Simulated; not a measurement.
# How long does CCSD(T) take for C2H8BNSi?

C2H8BNSi (SMILES BNC(=C)[SiH3]) has 13 atoms, and is taken here as neutral and with spin multiplicity 1. A run at the CCSD(T)/def2-TZVPP level (278 basis functions) finished in 3.8 min, on 4 threads of an Arm Neoverse V1. Every run below took under five minutes.

Neighbour distances include: Si–C 1.88 Å, C–N 1.40 Å, B–N 1.39 Å, C–C 1.34 Å. Single points, computed with an electronic-structure code. Hardware for each run: 4 threads of an Arm Neoverse V1.

| Method | Basis | Energy (hartree) | Correlation energy (hartree) | HOMO–LUMO gap (eV) | Dipole (D) | Wall time | Notes |
| --- | --- | --- | --- | --- | --- | --- | --- |
| LDA | def2-TZVPP (278 functions) | −447.52453 | – | 4.27 | – | 1.7 s |  |
| revPBE-D4 | def2-TZVPP (278 functions) | −450.10960 | – | 4.33 | – | 2.9 s |  |
| B97M-V | def2-TZVPP (278 functions) | −450.11915 | – | 4.74 | – | 12 s |  |
| r²SCAN-D4 | def2-TZVPP (278 functions) | −450.06485 | – | 4.72 | 1.54 | 7.0 s | also forces |
| HF | 6-31++G** (142 functions) | −448.46210 | – | – | 1.18 | 1.4 s | also forces |
| CAM-B3LYP-D4 | def2-TZVPP (278 functions) | −450.11719 | – | 8.61 | – | 4.5 s |  |
| HSE06-D4 | def2-TZVPP (278 functions) | −449.85600 | – | 5.51 | – | 4.5 s |  |
| PBE0-D4 | def2-TZVPP (278 functions) | −449.87309 | – | 6.28 | – | 3.9 s |  |
| PBE-QIDH | def2-TZVPP (278 functions) | −449.75512 | – | – | – | 9.0 s | 9 frozen orbitals |
| MP2 | def2-QZVPP (538 functions) | −449.36907 | −0.81525 | – | – | 34 s | 9 frozen orbitals |
| RPA@PBE | def2-TZVPP (278 functions) | −449.80184 | −1.32290 | – | – | 7.0 s | 9 frozen orbitals |
| CCSD(T) | def2-TZVPP (278 functions) | −449.38979 | −0.85248 | – | – | 3.8 min | 9 frozen orbitals |

At the same numerical settings on the same kind of machine, PBE-QIDH/def2-TZVPP took about 5.3 times as long as LDA/def2-TZVPP, RPA@PBE/def2-TZVPP about 4.1 times and CCSD(T)/def2-TZVPP about 130 times. No ratio to LDA/def2-TZVPP is drawn for r²SCAN-D4/def2-TZVPP or MP2/def2-QZVPP, since the runs differ in settings.

The CCSD(T)/def2-TZVPP run was launched with `dft run in.yaml --threads 4 --pin off --events-out ev --progress --plain --max-ram 10444MiB`.

Times are wall-clock times, each measured once on a host shared with other jobs, which makes it rough. The times of the program are those of a development build of December 2026. Unless noted, its times include a search for a lower state from other starts. The results hold for the settings shown, and need not be converged.
